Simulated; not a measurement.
# The cost of calculations on Ga12SO17

The system is a supercell of composition Ga12SO17 with a charge of +1 per cell. A run at the HSE06 level (30 atoms, 1×1×1 shifted k mesh) needed 70 s, on 8 threads of an Intel Xeon Platinum 8488C (Sapphire Rapids), building on an earlier run.

Cell: 30 atoms, edges of 9.250, 5.877 and 6.416 Å, angles of 103.3°, 103.9° and 90°, 10.96 Å³ per atom. Single points with forces, computed with an electronic-structure code. Settings: a 1×1×1 shifted k mesh; spin-polarised; total moment held. Each run used 8 threads of an Intel Xeon Platinum 8488C (Sapphire Rapids).

| Method | Basis | Gap (eV) | Largest force (eV/Å) | Net moment (μB) | Wall time | Notes |
| --- | --- | --- | --- | --- | --- | --- |
| PBE | PAW (an earlier set), 550 eV | 0.36 | 0.016 | 1.00 | 5.9 s |  |
| r²SCAN | PAW (an earlier set), 500 eV | 0.65 | 0.338 | 1.00 | 8.2 s |  |
| HSE06 | PAW (an earlier set), 420 eV | 1.58 | 0.600 | 1.00 | 70 s | started from an earlier run; also populations, field gradients and analysis of states |

No ratio to PBE is drawn for r²SCAN or HSE06, since the runs differ in settings. At one k point in this cell, the results of HSE06 may be off.

The HSE06 run was launched with `dft run input.yaml --threads 8 --pin off --max-ram 18841MiB --backend cpu --events-out ev --progress --plain --runs-dir out`.

Each time is the wall time of a single run on a shared host, where other jobs can slow it. The program was a development build of December 2026, and later builds may differ in speed. With spin, its times can include a search for a lower state. Gaps lie between the cell's highest filled and lowest empty level on the k mesh. The 1×1×1 mesh is coarse, and a denser one would cost more. The results hold for the settings shown, and need not be converged.
